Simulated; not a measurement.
# The cost of calculations on C6H16BN

C6H16BN (SMILES BN(CC)C(C)(C)C) has 24 atoms, and is taken here as neutral and with spin multiplicity 1. A run at the CCSD(T)/def2-TZVPP level (472 basis functions) finished in 43 s, on one NVIDIA H100 GPU and 4 threads of an AMD EPYC 7R13 (Zen 3).

Neighbour distances include: C–N 1.47 to 1.48 Å, B–N 1.39 Å, C–C 1.52 to 1.53 Å, C–H 1.09 Å. Single points, run with an electronic-structure code. Each run used one NVIDIA H100 GPU and 4 threads of an AMD EPYC 7R13 (Zen 3).

| Method | Basis | Energy (hartree) | Correlation energy (hartree) | HOMO–LUMO gap (eV) | Dipole (D) | Wall time | Notes |
| --- | --- | --- | --- | --- | --- | --- | --- |
| LDA | def2-TZVPP (472 functions) | −315.01579 | – | 5.22 | – | 3.4 s |  |
| BLYP-D4 | def2-TZVPP (472 functions) | −317.87103 | – | 5.28 | – | 2.7 s |  |
| B97M-V | def2-TZVPP (472 functions) | −318.02955 | – | 5.80 | – | 4.2 s |  |
| r²SCAN-D4 | def2-TZVPP (472 functions) | −317.82086 | – | 5.81 | 2.09 | 6.0 s | also forces |
| HSE06-D4 | def2-TZVPP (472 functions) | −317.61382 | – | 6.64 | – | 3.9 s |  |
| PBE0-D4 | def2-TZVPP (472 functions) | −317.63571 | – | 7.42 | – | 3.4 s |  |
| r²SCAN0-D4 | def2-TZVPP (472 functions) | −317.79879 | – | 7.76 | – | 4.3 s |  |
| B2PLYP | def2-TZVPP (472 functions) | −317.71187 | – | – | – | 4.5 s | 8 frozen orbitals |
| MP2 | def2-QZVPP (936 functions) | −317.27969 | −1.47182 | – | – | 7.5 s | 8 frozen orbitals |
| RPA@PBE | def2-TZVPP (472 functions) | −318.04565 | −2.33138 | – | – | 6.0 s | 8 frozen orbitals |
| CCSD(T) | def2-TZVPP (472 functions) | −317.31915 | −1.52640 | – | – | 43 s | 8 frozen orbitals |

No ratio to LDA/def2-TZVPP is drawn for the higher levels, because of different settings or a GPU on a shared host.

The CCSD(T)/def2-TZVPP run was launched with `dft run in.yaml --threads 4 --pin off --events-out ev --progress --plain --max-ram 66560MiB --backend cuda --devices 0, --max-vram 37GiB`.

Each time is the wall time of a single run on a host shared with other jobs, which makes it rough. Other jobs may have used the GPU too. The program was a development build of December 2026, and later builds may differ in speed. Unless noted, its times include a search for a lower state from other starts. The results hold for the settings shown, and need not be converged.
